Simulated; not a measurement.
# AlSi15C16H at 3 levels of theory: results, times and hardware

The system is a supercell of composition AlSi15C16H. A run at the HSE06 level (33 atoms, 1×1×1 shifted k mesh) needed 7.3 s, on one NVIDIA H100 GPU and 2 threads of an AMD EPYC 7R13 (Zen 3), building on an earlier run.

Cell: 33 atoms, edges of 7.586 Å, angles of 109.5°, 10.18 Å³ per atom. Single points with forces, computed with an electronic-structure code. Settings: a 1×1×1 shifted k mesh; no spin polarisation. Each one ran with one NVIDIA H100 GPU and 2 threads of an AMD EPYC 7R13 (Zen 3).
- PBE (plane waves to 550 eV with PAW (an earlier set)): 14 s; gap 3.38 eV, largest force 0.008 eV/Å
- r²SCAN (plane waves to 500 eV with PAW (an earlier set)): 14 s; gap 3.84 eV, largest force 0.391 eV/Å
- HSE06 (plane waves to 420 eV with PAW (an earlier set); started from an earlier run; also populations and analysis of states): 7.3 s; largest force 0.241 eV/Å

No ratio to PBE is drawn for r²SCAN or HSE06, since the runs differ in settings. At one k point in this cell, the results of HSE06 may be off. A busy host probably lengthened the runs of PBE and r²SCAN.

Times are wall-clock times, each measured once on a host shared with other jobs, which makes it rough. Other jobs may have used the GPU too. The times of the program are those of a development build of December 2026. Gaps lie between the cell's highest filled and lowest empty level on the k mesh. The 1×1×1 mesh is coarse, and a denser one would cost more. The results hold for the settings shown, and need not be converged.
